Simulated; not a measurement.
# Si2H7OF3 at 12 levels of theory: results, times and hardware

Si2H7OF3 has 13 atoms, and is taken here as neutral and with spin multiplicity 1. A run at the CCSD(T)/def2-TZVPP level (306 basis functions) took 9.5 s, on one NVIDIA H100 GPU and 4 threads of an AMD EPYC 7R13 (Zen 3). Every run below took under ten seconds.

Neighbour distances include: Si–Si 2.62 Å, Si–F 1.60 to 1.63 Å, Si–O 1.88 Å, Si–H 1.47 to 1.74 Å. No bond of normal length joins Si2H7OF2 and F, which come within 1.28 Å. The geometry comes from a search for a transition state. Single points, run with an electronic-structure code.

| Method | Basis | Energy (hartree) | Correlation energy (hartree) | HOMO–LUMO gap (eV) | Wall time | Hardware | Notes |
| --- | --- | --- | --- | --- | --- | --- | --- |
| BLYP-D4 | def2-TZVPP (306 functions) | −958.18985 | – | – | 1.5 s | 1 × NVIDIA H100 + 4 threads, AMD EPYC 7R13 (Zen 3) |  |
| PBE-D4 | def2-TZVPP (306 functions) | −957.56288 | – | – | 1.5 s | 1 × NVIDIA H100 + 4 threads, AMD EPYC 7R13 (Zen 3) |  |
| B97M-V | def2-TZVPP (306 functions) | −957.93417 | – | – | 1.8 s | 1 × NVIDIA H100 + 4 threads, AMD EPYC 7R13 (Zen 3) |  |
| r²SCAN-D4 | def2-TZVPP (306 functions) | −958.01587 | – | – | 1.6 s | 1 × NVIDIA H100 + 4 threads, AMD EPYC 7R13 (Zen 3) |  |
| HF | STO-3G (45 functions) | −943.05242 | – | – | 0.48 s | 4 threads, AMD EPYC 7R13 (Zen 3) |  |
| B3LYP-D4 | def2-TZVPP (306 functions) | −958.28246 | – | – | 2.6 s | 1 × NVIDIA H100 + 4 threads, AMD EPYC 7R13 (Zen 3) |  |
| PBE0-D4 | def2-TZVPP (306 functions) | −957.61237 | – | 7.55 | 1.4 s | 1 × NVIDIA H100 + 4 threads, AMD EPYC 7R13 (Zen 3) |  |
| ωB97M-V | def2-TZVPP (306 functions) | −958.06350 | – | – | 3.6 s | 1 × NVIDIA H100 + 4 threads, AMD EPYC 7R13 (Zen 3) |  |
| B2PLYP | def2-TZVPP (306 functions) | −957.76544 | – | – | 3.3 s | 1 × NVIDIA H100 + 4 threads, AMD EPYC 7R13 (Zen 3) | 14 frozen orbitals |
| MP2 | def2-QZVPP (578 functions) | −956.82664 | −1.44143 | – | 4.4 s | 1 × NVIDIA H100 + 4 threads, AMD EPYC 7R13 (Zen 3) | 14 frozen orbitals |
| RPA@PBE | def2-TZVPP (306 functions) | −957.33976 | −2.08890 | – | 4.3 s | 1 × NVIDIA H100 + 4 threads, AMD EPYC 7R13 (Zen 3) | 14 frozen orbitals |
| CCSD(T) | def2-TZVPP (306 functions) | −956.75023 | −1.40120 | – | 9.5 s | 1 × NVIDIA H100 + 4 threads, AMD EPYC 7R13 (Zen 3) | 14 frozen orbitals |

No ratio to PBE-D4/def2-TZVPP is drawn for the higher levels, because of different settings or a GPU on a shared host.

The CCSD(T)/def2-TZVPP run was launched with `dft run in.yaml --threads 4 --pin off --events-out ev --progress --plain --max-ram 46080MiB --backend cuda --devices 0, --max-vram 37GiB`.

Each time is the wall time of a single run on a shared host, where other jobs can slow it. Other jobs may have used the GPU too. The program was a development build of December 2026, and later builds may differ in speed. Unless noted, its times include a search for a lower state from other starts. Results belong to these settings; their convergence is not shown here.
